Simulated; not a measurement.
# How long does PBE0 take for As6P2?

As6P2 has 8 atoms, and is taken here with a charge of +1 and with spin multiplicity 2. A run at the PBE0-D4/def2-SVP level (228 basis functions) took 46 s, on 4 threads of an Arm Neoverse V1.

Neighbour distances: As–As 2.28 to 2.52 Å, As–P 2.34 to 2.47 Å. Single points, run with an electronic-structure code. Settings: def2-SVP (228 functions); unrestricted; no search from other starts. Hardware for each run: 4 threads of an Arm Neoverse V1.

| Method | Energy (hartree) | Wall time | Notes |
| --- | --- | --- | --- |
| PBE-D4 | −14093.72784 | 31 s | started from an earlier run |
| r²SCAN-D4 | −14095.92384 | 92 s | started from an earlier run |
| PBE0-D4 | −14094.12661 | 46 s |  |

No ratio to PBE-D4 is drawn for r²SCAN-D4 or PBE0-D4, because of different settings or a start from an earlier run.

The PBE0-D4 run was launched with `dft run in.yaml --threads 4 --pin off --events-out ev --progress --plain --max-ram 6963MiB`.

Times are wall-clock times, each measured once on a host shared with other jobs, which makes it rough. The times of the program are those of a development build of December 2026. Results belong to these settings; their convergence is not shown here.
